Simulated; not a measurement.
# CuZn2 at 6 levels of theory: results, times and hardware

CuZn2 has 3 atoms, and is taken here as neutral and with spin multiplicity 2. A run at the CCSD(T)/def2-TZVP level (141 basis functions) needed 29 s, on 4 threads of an Arm Neoverse V1, building on an earlier run.

Neighbour distances: Zn–Zn 2.73 Å, Cu–Zn 2.37 Å. Single points, run with an electronic-structure code. Settings: def2-TZVP (141 functions); unrestricted; no search from other starts; started from an earlier run. Each run used 4 threads of an Arm Neoverse V1.

| Method | Energy (hartree) | Correlation energy (hartree) | Dipole (D) | Wall time | Notes |
| --- | --- | --- | --- | --- | --- |
| PBE-D4 | −5198.54505 | – | 0.84 | 2.7 s | also forces |
| r²SCAN-D4 | −5199.25933 | – | – | 6.5 s |  |
| PBE0-D4 | −5198.56490 | – | – | 4.9 s |  |
| ωB97M-V | −5199.01335 | – | – | 15 s |  |
| B2PLYP | −5198.39330 | – | – | 6.5 s | 27 frozen orbitals |
| CCSD(T) | −5195.68302 | −1.15596 | – | 29 s | 27 frozen orbitals |

No ratio to PBE-D4 is drawn for the higher levels, since the runs differ in settings.

The CCSD(T) run was launched with `dft run in.yaml --threads 4 --pin off --events-out ev --progress --plain --max-ram 3916MiB`.

Times are wall-clock times, each measured once on a shared host, where other jobs can slow it. The program was a development build of December 2026, and later builds may differ in speed. Results belong to these settings; their convergence is not shown here.
